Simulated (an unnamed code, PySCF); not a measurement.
# C5H9Cl: results and run times by method

C5H9Cl (SMILES CC1CCC1Cl) has 15 atoms, and is taken here as neutral and with spin multiplicity 1. A run at the CCSD(T)/def2-SVP level (133 basis functions) needed 39 s in the unnamed code, on 2 threads of an Arm Neoverse V1.

Neighbour distances: C–Cl 1.78 Å, C–C 1.52 to 1.55 Å, C–H 1.10 Å. Single points, run with the unnamed code. Each run used 2 threads of an Arm Neoverse V1.
- MP2 (def2-TZVPP, 323 functions; 10 frozen orbitals): 16 s; energy −655.18611 hartree, correlation energy −1.04915 hartree
- CCSD(T) (def2-SVP, 133 functions; 10 frozen orbitals): 39 s; energy −654.70641 hartree, correlation energy −0.93809 hartree

No ratio is drawn from the two times, since the runs differ in settings.

Another geometry was used too. Neighbour distances: C–Cl 1.78 Å, C–C 1.52 to 1.54 Å, C–H 1.09 Å. NMR calculation, run with PySCF 2.14.0 (with in-house routines). Settings: pcSseg-1 (154 functions); density fitting; continuum solvent, chloroform; B97-2. Result: mean C shielding 148.7 ppm, mean H shielding 29.78 ppm, HOMO–LUMO gap 8.70 eV.

Neighbour distances: C–Cl 1.78 Å, C–C 1.52 to 1.54 Å, C–H 1.09 Å. Single point, computed with the unnamed code. Settings: def2-SVP (133 functions); no search from other starts. r²SCAN-D4 took 4.2 s on 2 threads of an Arm Neoverse V1. Result: energy −655.69012 hartree, HOMO–LUMO gap 7.25 eV.

The CCSD(T)/def2-SVP run was launched with `dft run input.yaml --threads 2 --pin off --max-ram 5220MiB --events-out events.jsonl --progress --plain --runs-dir runs`.

Times are wall-clock times, each measured once on a host shared with other jobs, which makes it rough. The unnamed code was a development build of December 2026, and later builds may differ in speed. Unless noted, its times include a search for a lower state from other starts. Results belong to these settings; their convergence is not shown here.
